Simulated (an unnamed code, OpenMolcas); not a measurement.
# C5H8: results and run times by method

C5H8 (SMILES C=C=C(C)C) has 13 atoms, and is taken here as neutral and with spin multiplicity 3, which need not be its ground state. A run at the CCSD(T)/ANO-RCC-VDZ level (61 basis functions) took 44 s in OpenMolcas, on 1 thread of an Intel Xeon Platinum 8488C (Sapphire Rapids).

Neighbour distances: C–C 1.30 to 1.50 Å, C–H 1.08 to 1.09 Å. Single point, computed with OpenMolcas 26.06. Settings: ANO-RCC-VDZ (61 functions); restricted open-shell; DKH2. CCSD(T) (5 frozen orbitals) took 44 s on 1 thread of an Intel Xeon Platinum 8488C (Sapphire Rapids). Result: energy −194.30553 hartree.

Another geometry was used too. Neighbour distances: C–C 1.30 to 1.50 Å, C–H 1.09 to 1.10 Å. Single point with forces, run with the unnamed code. Settings: cc-pVTZ (262 functions); unrestricted; wPBEh. Result: energy −194.96370 hartree, dipole 1.06 D.

The CCSD(T)/ANO-RCC-VDZ run was launched with `pymolcas job.input > job.log`.

Each time is the wall time of a single run on a shared host, where other jobs can slow it. The results hold for the settings shown, and need not be converged.
